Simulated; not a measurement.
# CH3MoO4: results and run times by method

CH3MoO4 has 9 atoms, and is taken here with a charge of −1 and with spin multiplicity 1. A run at the CCSD(T)/def2-SVPD level (170 basis functions) finished in 1.9 min, on 4 threads of an Arm Neoverse V2, building on an earlier run. Every run below took under five minutes.

Neighbour distances: Mo–O 1.75 to 1.95 Å, C–O 1.40 Å, C–H 1.12 Å. Single points, computed with an electronic-structure code. Settings: no search from other starts. Each one ran with 4 threads of an Arm Neoverse V2.

| Method | Basis | Energy (hartree) | Correlation energy (hartree) | HOMO–LUMO gap (eV) | Wall time | Notes |
| --- | --- | --- | --- | --- | --- | --- |
| BLYP-D4 | def2-TZVPD (264 functions) | −409.39955 | – | 4.17 | 4.1 s | core potential; started from an earlier run |
| PBE-D4 | def2-TZVPD (264 functions) | −409.12744 | – | 4.22 | 3.6 s | core potential; started from an earlier run; also forces |
| r²SCAN-D4 | def2-TZVPD (264 functions) | −409.30838 | – | 4.67 | 6.0 s | core potential; started from an earlier run |
| HF | STO-3G (55 functions) | −4270.49646 | – | 14.14 | 0.40 s |  |
| PBE0-D4 | def2-TZVPD (264 functions) | −409.03183 | – | 6.45 | 4.7 s | core potential; started from an earlier run |
| PBE-QIDH | def2-TZVPD (264 functions) | −408.89422 | – | – | 10 s | 5 frozen orbitals; core potential; started from an earlier run |
| MP2 | def2-TZVPD (264 functions) | −408.57258 | −1.71482 | – | 6.5 s | 5 frozen orbitals; core potential; started from an earlier run |
| RPA@PBE | def2-TZVPD (264 functions) | −409.16802 | −2.41822 | – | 11 s | 5 frozen orbitals; core potential; started from an earlier run |
| CCSD(T) | def2-SVPD (170 functions) | −407.89096 | −1.45340 | – | 1.9 min | 5 frozen orbitals; core potential; started from an earlier run |

No ratio to PBE-D4/def2-TZVPD is drawn for the higher levels, since the runs differ in settings.

The CCSD(T)/def2-SVPD run was launched with `dft run in.yaml --threads 4 --pin off --events-out ev --progress --plain --max-ram 4787MiB`.

Each time is the wall time of a single run on a host shared with other jobs, which makes it rough. The program was a development build of December 2026, and later builds may differ in speed. Results belong to these settings; their convergence is not shown here.
